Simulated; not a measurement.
# CH7KN2Si at 3 levels of theory: results, times and hardware

CH7KN2Si has 12 atoms, and is taken here as neutral and with spin multiplicity 1. A run at the CCSD(T)/def2-SVP level (119 basis functions) needed 18 s, on 2 threads of an Intel Xeon at 2.7 GHz. Every run below took under a minute.

Neighbour distances include: K–Si 3.41 Å, K–N 2.41 Å, K–C 3.13 Å, Si–N 1.70 to 1.77 Å. Single points, computed with an electronic-structure code. Each run used 2 threads of an Intel Xeon at 2.7 GHz.
- PBE0 (def2-TZVPD, 253 functions; also forces): 11 s; energy −1040.91755 hartree, HOMO–LUMO gap 3.76 eV, dipole 8.17 D
- MP2 (def2-TZVPP, 266 functions; 13 frozen orbitals): 11 s; energy −1039.98565 hartree, correlation energy −0.91297 hartree
- CCSD(T) (def2-SVP, 119 functions; 13 frozen orbitals): 18 s; energy −1039.42007 hartree, correlation energy −0.71410 hartree

No ratio to PBE0/def2-TZVPD is drawn for MP2/def2-TZVPP or CCSD(T)/def2-SVP, since the runs differ in settings.

The CCSD(T)/def2-SVP run was launched with `dft run input.yaml --threads 2 --pin off --max-ram 4350MiB --events-out events.jsonl --progress --plain --runs-dir runs`.

Times are wall-clock times, each measured once on a host shared with other jobs, which makes it rough. The program was a development build of December 2026, and later builds may differ in speed. Unless noted, its times include a search for a lower state from other starts. Results belong to these settings; their convergence is not shown here.
